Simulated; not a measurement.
Timings for Y2Cl3: PBE and r²SCAN

The system is a crystal of composition Y2Cl3. A relaxation of cell and atoms at the r²SCAN level (5 atoms, 6×6×4 k mesh) finished in 2.7 min, on 1 thread of an Arm Neoverse V2. Every run below took under five minutes.

Starting cell: 5 atoms, space group P-3m1, edges of 4.590, 4.590 and 7.141 Å, angles of 90°, 90° and 120°, 26.05 Å³ per atom. Relaxations of cell and atoms, computed with an electronic-structure code. Settings: a 6×6×4 k mesh; no spin polarisation. Hardware for each run: 1 thread of an Arm Neoverse V2.

Method  Basis        Relaxed volume (Å³/atom)  Gap (eV)  Wall time
PBE     PAW, 420 eV  26.53                     none      85 s
r²SCAN  PAW, 500 eV  24.55                     none      2.7 min

No ratio is drawn from the two times, since the runs differ in settings.

The r²SCAN run was launched with:
    dft run input.yaml --threads 1 --pin off --max-ram 3072MiB --backend cpu --events-out ev --progress --plain --runs-dir out

Each time is the wall time of a single run on a host shared with other jobs, which makes it rough. The times of the program are those of a development build of December 2026. Results belong to these settings; their convergence is not shown here.
